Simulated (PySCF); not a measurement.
What TPSS and M06-L cost for C2H6Sm

C2H6Sm has 9 atoms, and is taken here with a charge of +1 and with spin multiplicity 1. A run at the M06-L level (91 basis functions) took 8.3 s in PySCF, on 2 threads of an Arm Neoverse V1, building on an earlier run.

Neighbour distances: Sm–C 2.30 Å, C–H 1.11 Å. Single points with forces, run with PySCF 2.14.0. Settings: Sm lcecp-1-SVP with ECP51, C def2-SVP, H def2-SVP (91 functions); density fitting; 5 f electrons in the core, outside the multiplicity; started from an earlier run. Each one ran with 2 threads of an Arm Neoverse V1.

Method  Energy (hartree)  HOMO–LUMO gap (eV)  Wall time
M06-L   −114.20452        3.56                8.3 s
TPSS    −114.23620        2.92                8.6 s

No cost ratio is given, because of a start from an earlier run.

The M06-L run was launched with:
    OMP_NUM_THREADS=2 python run.py

Each time is the wall time of a single run on a shared host, where other jobs can slow it. Results belong to these settings; their convergence is not shown here.
